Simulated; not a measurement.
Timings for CNaSi: CAM-B3LYP and PBE0

CNaSi has 3 atoms, and is taken here as neutral and with spin multiplicity 2. A run at the PBE0/def2-TZVPD level (115 basis functions) needed 6.6 s, on 2 threads of an Arm Neoverse V2. Every run below took under a minute.

Neighbour distances at the start: Na–Si 3.02 Å, Si–C 1.70 Å, Na–C 2.33 Å. Geometry optimisation, run with an electronic-structure code. Settings: def2-TZVP (100 functions); unrestricted. CAM-B3LYP-D4 took 40 s on 1 thread of an AMD EPYC 9R45 (Zen 5). Result: energy −489.73361 hartree, dipole 6.95 D.

Another geometry was used too. Neighbour distances: Na–Si 2.97 Å, Si–C 1.70 Å, Na–C 2.22 Å. Single point, computed with an electronic-structure code. Settings: def2-TZVPD (115 functions); unrestricted. PBE0 took 6.6 s on 2 threads of an Arm Neoverse V2. Result: energy −489.48946 hartree.

The PBE0/def2-TZVPD run was launched with:
    dft run input.yaml --threads 2 --pin off --max-ram 4350MiB --events-out events.jsonl --progress --plain --runs-dir runs

Times are wall-clock times, each measured once on a shared host, where other jobs can slow it. The program was a development build of December 2026, and later builds may differ in speed. Unless noted, its times include a search for a lower state from other starts. The results hold for the settings shown, and need not be converged.
